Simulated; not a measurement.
# The cost of calculations on GaH2O

GaH2O has 4 atoms, and is taken here with a charge of −1 and with spin multiplicity 1. A run at the CCSD(T)/def2-TZVPPD level (128 basis functions) finished in 48 s, on 2 threads of an Arm Neoverse V2. Every run below took under a minute.

Neighbour distances: O–H 0.96 to 0.99 Å. No bond of normal length joins H2O and Ga, which come within 2.77 Å. Single points, computed with an electronic-structure code. Settings: def2-TZVPPD (128 functions). Hardware for each run: 2 threads of an Arm Neoverse V2.

| Method | Energy (hartree) | Correlation energy (hartree) | HOMO–LUMO gap (eV) | Wall time | Notes |
| --- | --- | --- | --- | --- | --- |
| PBE-D4 | −2000.90686 | – | – | 2.1 s |  |
| r²SCAN-D4 | −2001.21495 | – | – | 3.7 s |  |
| B3LYP-D4 | −2001.33721 | – | – | 2.8 s |  |
| PBE0-D4 | −2000.93811 | – | 1.27 | 2.7 s |  |
| ωB97M-V | −2001.13997 | – | – | 12 s |  |
| CCSD(T) | −1999.75548 | −0.50836 | – | 48 s | 10 frozen orbitals |

With matching settings and hardware, r²SCAN-D4 took about 1.7 times as long as PBE-D4, ωB97M-V about 5.4 times and CCSD(T) about 22 times. The highest filled level lies above zero in at least one run, where the extra charge is then held only by the finite basis.

The CCSD(T) run was launched with `dft run in.yaml --threads 2 --pin off --events-out ev --progress --plain --max-ram 4352MiB`.

Each time is the wall time of a single run on a host shared with other jobs, which makes it rough. The times of the program are those of a development build of December 2026. Unless noted, its times include a search for a lower state from other starts. Results belong to these settings; their convergence is not shown here.
